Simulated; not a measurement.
# CH5BN: results and run times by method

CH5BN has 8 atoms, and is taken here with a charge of −1 and with spin multiplicity 1. A run at the CCSD(T)/def2-TZVPPD level (196 basis functions) took 39 s, on 2 threads of an Arm Neoverse V2. Every run below took under a minute.

Neighbour distances: C–N 1.53 Å, B–C 1.45 Å, N–H 1.02 to 1.05 Å, B–H 1.22 to 1.26 Å. Single points, computed with an electronic-structure code. Settings: def2-TZVPPD (196 functions). Hardware for each run: 2 threads of an Arm Neoverse V2.

| Method | Energy (hartree) | Correlation energy (hartree) | HOMO–LUMO gap (eV) | Wall time | Notes |
| --- | --- | --- | --- | --- | --- |
| PBE-D4 | −120.47401 | – | – | 1.9 s |  |
| r²SCAN-D4 | −120.55441 | – | – | 3.4 s |  |
| B3LYP-D4 | −120.65188 | – | – | 2.1 s |  |
| PBE0-D4 | −120.47873 | – | 2.87 | 1.9 s |  |
| ωB97M-V | −120.56451 | – | – | 7.5 s |  |
| CCSD(T) | −120.36529 | −0.58685 | – | 39 s | 3 frozen orbitals |

On like hardware and at like settings, r²SCAN-D4 took about 1.8 times as long as PBE-D4, ωB97M-V about 4.1 times and CCSD(T) about 21 times. The highest filled level lies above zero in at least one run, where the extra charge is then held only by the finite basis.

The CCSD(T) run was launched with `dft run in.yaml --threads 2 --pin off --events-out ev --progress --plain --max-ram 4352MiB`.

Each time is the wall time of a single run on a shared host, where other jobs can slow it. The times of the program are those of a development build of December 2026. Unless noted, its times include a search for a lower state from other starts. The results hold for the settings shown, and need not be converged.
